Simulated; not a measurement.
# What PBEsol and HSE06 cost for Mg32NO31

The system is a supercell of composition Mg32NO31 with a charge of +1 per cell. A run at the HSE06 level (64 atoms, 1×1×1 shifted k mesh) needed 18 s, on one NVIDIA GB200 GPU and 8 threads of an Arm Neoverse V2. Every run below took under a minute.

Cell: 64 atoms, edges of 8.429 Å, angles of 90°, 9.36 Å³ per atom. Single point with forces, populations and analysis of states, computed with an electronic-structure code. Settings: plane waves to 420 eV with PAW; a 1×1×1 shifted k mesh; spin-polarised; symmetry off. HSE06 took 18 s on one NVIDIA GB200 GPU and 8 threads of an Arm Neoverse V2. Result: gap 1.83 eV, largest force 0.603 eV/Å, net moment 2.00 μB.

The forces show that the atoms are well away from equilibrium.

Starting cell: 64 atoms, edges of 8.429 Å, angles of 90°, 9.36 Å³ per atom. Its atoms' positions may differ from those above. Relaxation of the atoms, run with an electronic-structure code. Further output: populations. Settings: plane waves to 420 eV with PAW; a 1×1×1 shifted k mesh; spin-polarised; symmetry off. PBEsol took 6.9 s on one NVIDIA GB200 GPU and 8 threads of an Arm Neoverse V2. Result: gap 0.43 eV, net moment 2.00 μB.

The HSE06 run was launched with `dft run in.yaml --threads 8 --pin off --max-ram 118750MiB --runs-dir r --events-out ev --progress --plain --backend cuda --devices 0, --max-vram 170GiB`.

Each time is the wall time of a single run on a host shared with other jobs, which makes it rough. Other jobs may have used the GPU too. The program was a development build of December 2026, and later builds may differ in speed. With spin, its times can include a search for a lower state. Gaps lie between the cell's highest filled and lowest empty level on the k mesh. The 1×1×1 mesh is coarse, and a denser one would cost more. Results belong to these settings; their convergence is not shown here.
